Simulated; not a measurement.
# How long does r²SCAN take for CH2BIZn?

CH2BIZn has 6 atoms, and is taken here as neutral and with spin multiplicity 1. A run at the r²SCAN-D4/def2-SVP level (95 basis functions) finished in 3.9 s, on 1 thread of an Arm Neoverse V1. Every run below took under ten seconds.

Neighbour distances: B–I 2.13 Å, Zn–B 2.03 Å, B–C 1.40 Å, C–H 1.08 Å. Single points, run with an electronic-structure code. Hardware for each run: 1 thread of an Arm Neoverse V1.

| Method | Basis | Energy (hartree) | Wall time | Notes |
| --- | --- | --- | --- | --- |
| r²SCAN-D4 | def2-SVP (95 functions) | −2140.96704 | 3.9 s | no search from other starts; core potential |
| HF | STO-3G (57 functions) | −8670.86395 | 5.1 s |  |

No cost ratio is given, since the runs differ in settings.

The r²SCAN-D4/def2-SVP run was launched with `dft run input.yaml --threads 1 --pin off --max-ram 2610MiB --events-out events.jsonl --progress --plain --runs-dir runs`.

Times are wall-clock times, each measured once on a host shared with other jobs, which makes it rough. The times of the program are those of a development build of December 2026. Unless noted, its times include a search for a lower state from other starts. Results belong to these settings; their convergence is not shown here.
